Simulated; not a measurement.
# How long does CCSD(T) take for C6H5N3?

C6H5N3 (SMILES N#Cc1ncccc1N) has 14 atoms, and is taken here as neutral and with spin multiplicity 1. A run at the CCSD(T)/def2-SVP level (151 basis functions) needed 32 s, on 4 threads of an Intel Xeon Platinum 8259CL (Cascade Lake). Every run below took under a minute.

Neighbour distances: C–N 1.17 to 1.36 Å, C–C 1.39 to 1.44 Å, N–H 1.01 Å, C–H 1.09 to 1.10 Å. Single points, run with an electronic-structure code. Each one ran with 4 threads of an Intel Xeon Platinum 8259CL (Cascade Lake).
- PBE0 (def2-SVPD, 220 functions; also forces): 6.0 s; energy −395.16112 hartree, HOMO–LUMO gap 4.97 eV, dipole 5.97 D
- MP2 (def2-TZVPP, 349 functions; 9 frozen orbitals): 14 s; energy −395.11911 hartree, correlation energy −1.52224 hartree
- CCSD(T) (def2-SVP, 151 functions; 9 frozen orbitals): 32 s; energy −394.49363 hartree, correlation energy −1.33942 hartree

No ratio to PBE0/def2-SVPD is drawn for MP2/def2-TZVPP or CCSD(T)/def2-SVP, since the runs differ in settings.

Another geometry was used too. Neighbour distances: C–N 1.15 to 1.36 Å, C–C 1.38 to 1.42 Å, N–H 1.00 to 1.01 Å, C–H 1.08 Å. Single point, run with an electronic-structure code. Settings: def2-SVP (151 functions); no search from other starts. r²SCAN-D4 took 3.3 s on 2 threads of an Intel Xeon 6975P-C (Granite Rapids). Result: energy −395.37309 hartree, HOMO–LUMO gap 3.53 eV.

The CCSD(T)/def2-SVP run was launched with `dft run input.yaml --threads 4 --pin off --max-ram 7830MiB --events-out events.jsonl --progress --plain --runs-dir runs`.

Each time is the wall time of a single run on a host shared with other jobs, which makes it rough. The program was a development build of December 2026, and later builds may differ in speed. Unless noted, its times include a search for a lower state from other starts. Results belong to these settings; their convergence is not shown here.
